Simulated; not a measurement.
# The cost of calculations on CHS2Si

CHS2Si has 5 atoms, and is taken here with a charge of +1 and with spin multiplicity 1. A run at the r²SCAN-D4/def2-SVP level (73 basis functions) took 3.9 s, on 1 thread of an Intel Xeon at 2.5 GHz (Skylake/Cascade Lake).

Neighbour distances: C–S 1.56 Å, Si–H 1.49 Å. No bond of normal length joins CS2 and SiH, which come within 2.50 Å. Single points, run with an electronic-structure code. Each run used 1 thread of an Intel Xeon at 2.5 GHz (Skylake/Cascade Lake).
- r²SCAN-D4 (def2-SVP, 73 functions; no search from other starts): 3.9 s; energy −1123.75537 hartree
- HF (STO-3G, 33 functions): 0.71 s; energy −1109.67114 hartree

No ratio is drawn from the two times, since the runs differ in settings.

The r²SCAN-D4/def2-SVP run was launched with `dft run input.yaml --threads 1 --pin off --max-ram 2610MiB --events-out events.jsonl --progress --plain --runs-dir runs`.

Times are wall-clock times, each measured once on a shared host, where other jobs can slow it. The times of the program are those of a development build of December 2026. Unless noted, its times include a search for a lower state from other starts. The results hold for the settings shown, and need not be converged.
